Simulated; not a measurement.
# What PBE and PBE0 cost for C8H18MoO3

C8H18MoO3 has 30 atoms, and is taken here with a charge of −1 and with spin multiplicity 2. A run at the PBE0-D4/def2-SVP level (275 basis functions) took 98 s, on 4 threads of an Arm Neoverse V2. Every run below took under five minutes.

Neighbour distances include: Mo–O 1.89 Å, Mo–C 1.75 Å, C–O 1.40 Å, C–C 1.50 to 1.55 Å. Single points, computed with an electronic-structure code. Settings: def2-SVP (275 functions); unrestricted; no search from other starts; core potential. Hardware for each run: 4 threads of an Arm Neoverse V2.
- PBE-D4 (started from an earlier run): 47 s; energy −608.57377 hartree
- revPBE-D4 (started from an earlier run): 1.8 min; energy −609.16532 hartree
- PBE0-D4: 98 s; energy −608.56271 hartree

No ratio to PBE-D4 is drawn for PBE0-D4, since the runs differ in settings. The highest filled level lies above zero in at least one run, where the extra charge is then held only by the finite basis.

The PBE0-D4 run was launched with `dft run in.yaml --threads 4 --pin off --events-out ev --progress --plain --max-ram 6963MiB`.

Times are wall-clock times, each measured once on a host shared with other jobs, which makes it rough. The times of the program are those of a development build of December 2026. Results belong to these settings; their convergence is not shown here.
